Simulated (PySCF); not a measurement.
PrH5O at 2 levels of theory: results, times and hardware

PrH5O has 7 atoms, and is taken here with a charge of +1 and with spin multiplicity 1. A run at the B3LYP level (69 basis functions) needed 2.8 s in PySCF, on 2 threads of an Arm Neoverse V1, building on an earlier run. Every run below took under ten seconds.

Neighbour distances: Pr–O 2.37 Å, Pr–H 1.92 Å, O–H 0.97 Å. Single points with forces, computed with PySCF 2.14.0. Settings: Pr lcecp-2-SVP with ECP47, H def2-SVP, O def2-SVP (69 functions); density fitting; one f electron in the core, outside the multiplicity; started from an earlier run. Each run used 2 threads of an Arm Neoverse V1.

Method  Energy (hartree)  HOMO–LUMO gap (eV)  Wall time
revPBE  −117.15466        3.35                3.2 s
B3LYP   −117.14851        4.98                2.8 s

No ratio is drawn from the two times, because of a start from an earlier run.

The B3LYP run was launched with:
    OMP_NUM_THREADS=2 python run.py

Each time is the wall time of a single run on a shared host, where other jobs can slow it. Results belong to these settings; their convergence is not shown here.
